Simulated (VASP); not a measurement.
# Timings for CdHSCl: PBE and SCAN

The system is CdHSCl in a periodic box. A run at the SCAN-D4 level (4 atoms, 1×1×1 k mesh) took 22 min in VASP, with 1 MPI rank on an AMD EPYC 7571.

Cell: 4 atoms, edges of 14.000, 12.000 and 12.000 Å, angles of 90°. Single points with forces and stress, run with VASP 6.6.1. Settings: a 1×1×1 k mesh; no spin polarisation. Each run used 1 MPI rank on an AMD EPYC 7571.

| Method | Basis | Gap (eV) | Largest force (eV/Å) | Wall time | Notes |
| --- | --- | --- | --- | --- | --- |
| PBE | PAW (Cd, Cl, H, S), 520 eV | 3.78 | 0.295 | 8.0 min |  |
| SCAN-D4 | PAW (Cd, Cl, H_s, S), 400 eV | 4.25 | 0.100 | 22 min | also fields on a grid |

No ratio is drawn from the two times, since the runs differ in settings.

The SCAN-D4 run was launched with `mpirun -np 1 vasp_gam > vasp.out`.

Times are wall-clock times, each measured once on a host shared with other jobs, which makes it rough. Gaps lie between the cell's highest filled and lowest empty level on the k mesh. Results belong to these settings; their convergence is not shown here.
